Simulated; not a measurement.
# ZnGeNH4: results and run times by method

ZnGeNH4 has 7 atoms, and is taken here with a charge of +1 and with spin multiplicity 3, which need not be its ground state. A run at the PBE0/def2-TZVPD level (178 basis functions) finished in 14 s, on 2 threads of an Arm Neoverse V1. Every run below took under a minute.

Neighbour distances: Zn–Ge 2.63 Å, Ge–N 2.18 Å, Ge–H 1.60 Å, N–H 1.02 to 1.03 Å. Single point, run with an electronic-structure code. Settings: def2-TZVPD (178 functions); unrestricted. PBE0 took 14 s on 2 threads of an Arm Neoverse V1. Result: energy −3912.69505 hartree.

Another geometry was used too. Neighbour distances: Zn–Ge 2.48 Å, Ge–N 2.18 Å, Ge–H 1.60 Å, N–H 1.02 Å. Single point, computed with an electronic-structure code. Settings: def2-SVP (97 functions); unrestricted; no search from other starts. r²SCAN-D4 took 4.5 s on 2 threads of an Arm Neoverse V1. Result: energy −3912.62924 hartree.

The PBE0/def2-TZVPD run was launched with `dft run input.yaml --threads 2 --pin off --max-ram 4350MiB --events-out events.jsonl --progress --plain --runs-dir runs`.

Each time is the wall time of a single run on a shared host, where other jobs can slow it. The times of the program are those of a development build of December 2026. Unless noted, its times include a search for a lower state from other starts. The results hold for the settings shown, and need not be converged.
